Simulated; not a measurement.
# Timings for C5H4BFO: HF and r²SCAN

C5H4BFO (SMILES O=CC1=CBC=C1F) has 12 atoms, and is taken here as neutral and with spin multiplicity 1. A run at the r²SCAN-D4/def2-SVP level (132 basis functions) finished in 1.8 s, on 2 threads of an Intel Xeon 6975P-C (Granite Rapids). Every run below took under ten seconds.

Neighbour distances include: C–F 1.33 Å, C–O 1.21 Å, C–C 1.34 to 1.50 Å, B–C 1.55 to 1.59 Å. Single points, computed with an electronic-structure code. Each one ran with 2 threads of an Intel Xeon 6975P-C (Granite Rapids).

| Method | Basis | Energy (hartree) | HOMO–LUMO gap (eV) | Wall time | Notes |
| --- | --- | --- | --- | --- | --- |
| r²SCAN-D4 | def2-SVP (132 functions) | −392.27328 | 1.77 | 1.8 s | no search from other starts |
| HF | STO-3G (44 functions) | −385.51106 | – | 0.24 s |  |

No ratio is drawn from the two times, since the runs differ in settings.

The r²SCAN-D4/def2-SVP run was launched with `dft run input.yaml --threads 2 --pin off --max-ram 5220MiB --events-out events.jsonl --progress --plain --runs-dir runs`.

Each time is the wall time of a single run on a host shared with other jobs, which makes it rough. The program was a development build of December 2026, and later builds may differ in speed. Unless noted, its times include a search for a lower state from other starts. Results belong to these settings; their convergence is not shown here.
